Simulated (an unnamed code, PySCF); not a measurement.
# CH3BeN: results and run times by method

CH3BeN (SMILES [BeH2-][N+]#C) has 6 atoms, and is taken here as neutral and with spin multiplicity 1. A run at the CCSD(T)/def2-TZVPP level (123 basis functions) took 19 s in the unnamed code, on 1 thread of an Arm Neoverse N1.

Neighbour distances: C–N 1.14 Å, Be–N 1.77 Å, C–H 1.06 Å, Be–H 1.30 Å. Single points, computed with the unnamed code. Each one ran with 1 thread of an Arm Neoverse N1.

| Method | Basis | Energy (hartree) | HOMO–LUMO gap (eV) | Wall time | Notes |
| --- | --- | --- | --- | --- | --- |
| r²SCAN-D4 | def2-SVP (52 functions) | −109.18241 | 3.82 | 1.9 s | no search from other starts |
| HF | STO-3G (18 functions) | −107.26758 | – | 0.14 s |  |

No cost ratio is given, since the runs differ in settings.

Another geometry was used too. Neighbour distances: C–N 1.14 Å, Be–N 1.73 Å, C–H 1.07 Å, Be–H 1.36 Å. NMR calculation with field gradients, computed with PySCF 2.14.0 (with in-house routines). Settings: pcSseg-2 (135 functions); density fitting; PBE0. Result: mean C shielding 53.3 ppm, mean H shielding 27.04 ppm, HOMO–LUMO gap 5.17 eV.

Another geometry was used too. Neighbour distances: C–N 1.15 Å, Be–N 1.78 Å, C–H 1.08 Å, Be–H 1.36 Å. Single point, computed with the unnamed code. Settings: def2-TZVPP (123 functions). CCSD(T) (2 frozen orbitals) took 19 s on 1 thread of an Arm Neoverse N1. Result: energy −109.17247 hartree, correlation energy −0.47849 hartree.

The CCSD(T)/def2-TZVPP run was launched with `dft run input.yaml --threads 1 --pin off --max-ram 2610MiB --events-out events.jsonl --progress --plain --runs-dir runs`.

Times are wall-clock times, each measured once on a shared host, where other jobs can slow it. The unnamed code was a development build of December 2026, and later builds may differ in speed. Unless noted, its times include a search for a lower state from other starts. The results hold for the settings shown, and need not be converged.
